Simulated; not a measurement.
# Timings for In5Ga27N32: PBE, HSE06 and more

The system is a periodic cell of composition In5Ga27N32. A run at the HSE06 level (192 atoms, 1×1×1 k mesh) finished in 4.4 min, on one NVIDIA GB300 GPU and 8 threads of an Arm Neoverse V2. Every run below took under five minutes.

Cell: 192 atoms, space group P1, edges of 12.927, 16.850 and 10.532 Å, angles of 90°, 11.95 Å³ per atom. Single points with forces, populations and analysis of states, computed with an electronic-structure code. Settings: a 1×1×1 k mesh; no spin polarisation. Hardware for each run: one NVIDIA GB300 GPU and 8 threads of an Arm Neoverse V2.
- PBE (plane waves to 420 eV with PAW): 8.5 s; gap 1.39 eV, largest force 0.066 eV/Å
- r²SCAN (plane waves to 500 eV with PAW): 14 s; gap 1.77 eV, largest force 0.089 eV/Å
- HSE06 (plane waves to 420 eV with PAW): 4.4 min; gap 2.61 eV, largest force 0.137 eV/Å

No ratio to PBE is drawn for r²SCAN or HSE06, because of different settings or a GPU on a shared host. The gap is 1.22 eV wider with HSE06 than with PBE.

The HSE06 run was launched with `dft run in.yaml --threads 8 --pin off --max-ram 118750MiB --runs-dir r --events-out ev --progress --plain --backend cuda --devices 0,`.

Each time is the wall time of a single run on a host shared with other jobs, which makes it rough. Other jobs may have used the GPU too. The program was a development build of December 2026, and later builds may differ in speed. Gaps are read on the k mesh, which can miss the band edges. The results hold for the settings shown, and need not be converged.
